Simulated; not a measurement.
# The cost of calculations on C6H6O

C6H6O has 13 atoms, and is taken here with a charge of −1 and with spin multiplicity 2. A run at the PBE0-D3(BJ)/ANO-RCC-VTZP level (294 basis functions) needed 8.5 s, on one NVIDIA H100 GPU and 2 threads of an AMD EPYC 7R13 (Zen 3). Every run below took under ten seconds.

Neighbour distances: C–O 1.09 Å, C–C 1.30 to 1.68 Å, C–H 0.96 to 1.15 Å. The geometry need not be a minimum. Single point, run with an electronic-structure code. Settings: ANO-RCC-VTZP (294 functions); unrestricted; density fitting. PBE0-D3(BJ) took 8.5 s on one NVIDIA H100 GPU and 2 threads of an AMD EPYC 7R13 (Zen 3). Result: energy −307.23193 hartree.

Another geometry was used too. Neighbour distances: C–O 1.21 Å, C–C 1.34 to 1.52 Å, C–H 1.08 to 1.10 Å. Single point with forces, run with an electronic-structure code. Settings: def2-TZVPP (301 functions); unrestricted. SVWN5 took 6.0 s on one NVIDIA H100 GPU and 2 threads of an AMD EPYC 7R13 (Zen 3). Result: energy −304.90919 hartree.

The PBE0-D3(BJ)/ANO-RCC-VTZP run was launched with `dft run in.yaml --threads 2 --pin off --events-out ev --progress --plain --max-ram 32768MiB --backend cuda --devices 0, --max-vram 18GiB`.

Each time is the wall time of a single run on a shared host, where other jobs can slow it. Other jobs may have used the GPU too. The times of the program are those of a development build of December 2026. Unless noted, its times include a search for a lower state from other starts. Results belong to these settings; their convergence is not shown here.
